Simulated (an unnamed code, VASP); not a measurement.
# What PBEsol and HSE06 cost for Ga3Si6As3

The system is an interface cell of composition Ga3Si6As3. A run at the HSE06 level (12 atoms, 4×3×1 k mesh) needed 18 min in VASP, with 1 MPI rank on an AMD EPYC (Zen 5).

Cell: 12 atoms, edges of 3.842, 5.433 and 11.930 Å, angles of 90°. Single points with forces and stress, computed with VASP 6.6.1. Settings: plane waves to 400 eV with PAW (As, Ga_d, Si); no spin polarisation.
- PBEsol (6×4×2 mesh): 3.2 min with 1 MPI rank on an Intel Xeon; gap 0.33 eV, largest force 0.021 eV/Å
- HSE06 (4×3×1 mesh; PRECFOCK = Fast): 18 min with 1 MPI rank on an AMD EPYC (Zen 5); gap 1.05 eV, largest force 0.109 eV/Å

No ratio is drawn from the two times, since the runs differ in hardware and settings. The time of HSE06 includes a first step with PBE, which took 38 s.

The cell is the same as above. Single point with forces, populations and analysis of states, run with the unnamed code. Settings: plane waves to 420 eV with PAW; a 4×3×1 k mesh; no spin polarisation. HSE06 result: gap 1.03 eV, largest force 0.106 eV/Å.

Each step of the HSE06 (VASP) run was launched with `mpirun -np 1 vasp_std > vasp.out`.

Times are wall-clock times, each measured once on a shared host, where other jobs can slow it. The unnamed code was a development build of December 2026. Gaps lie between the cell's highest filled and lowest empty level on the k mesh. The results hold for the settings shown, and need not be converged.
